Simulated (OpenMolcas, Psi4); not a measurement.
# The cost of calculations on GaNH2ClF

GaNH2ClF (SMILES [NH2][Ga]([F])[Cl]) has 6 atoms, and is taken here as neutral and with spin multiplicity 3, which need not be its ground state. A run at the CCSD(T)/6-31G* level (82 basis functions) needed 80 s in Psi4, on 1 thread of an Intel Xeon 6975P-C (Granite Rapids).

Neighbour distances: Ga–Cl 2.12 Å, Ga–F 1.74 Å, Ga–N 1.79 Å, N–H 1.00 to 1.01 Å. Single points, run with Psi4 1.11. Settings: 6-31G* (82 functions); unrestricted. Each run used 1 thread of an Intel Xeon 6975P-C (Granite Rapids).

| Method | Energy (hartree) | Correlation energy (hartree) | Dipole (D) | Wall time | Notes |
| --- | --- | --- | --- | --- | --- |
| PBE | −2539.83830 | – | 4.91 | 21 s | also forces |
| r²SCAN | −2540.36067 | – | 5.83 | 39 s | also forces |
| HF | −2537.43937 | – | 7.79 | 2.9 s |  |
| HSE06 | −2539.94138 | – | 6.17 | 40 s | also forces |
| PBE0 | −2539.91055 | – | 6.23 | 22 s | also forces |
| ωB97M-V | −2540.29460 | – | 6.77 | 2.1 min |  |
| B2PLYP | −2539.82790 | – | – | 19 s | 16 frozen orbitals; density fitting for correlation |
| MP2 | −2538.11005 | −0.67068 | – | 5.1 s | 16 frozen orbitals |
| MP3 | −2538.10380 | −0.66443 | – | 9.6 s | 16 frozen orbitals |
| CCSD | −2538.12451 | −0.68514 | – | 45 s | 16 frozen orbitals |
| CCSD(T) | −2538.13995 | −0.70058 | – | 80 s | 16 frozen orbitals |

On like hardware and at like settings, CCSD(T) took about 16 times as long as MP2. No ratio to MP2 is drawn for MP3, because of possibly different loads on the hosts. MP2 gives 96 % of the correlation energy of CCSD(T). The T1 diagnostic reaches 0.053, so coupled cluster is less dependable here than usual.

The geometry is the same as above. Single points, run with OpenMolcas 26.06. Settings: 6-31G* (82 functions). Each one ran with 1 thread of an Intel Xeon Platinum 8259CL (Cascade Lake).

| Method | Energy (hartree) | Dipole (D) | Notes |
| --- | --- | --- | --- |
| PBE | −2539.83830 | 4.91 | unrestricted |
| r²SCAN | −2540.36080 | 5.83 | unrestricted |
| HF | −2537.43937 | 7.79 | unrestricted |
| PBE0 | −2539.91055 | 6.23 | unrestricted |
| CCSD(T) | −2538.13996 | – | 16 frozen orbitals; restricted open-shell |

The CCSD(T) (Psi4) run was launched with `psi4 clfgah2n.inp clfgah2n.out -n 1`.

Each time is the wall time of a single run on a shared host, where other jobs can slow it. Results belong to these settings; their convergence is not shown here.
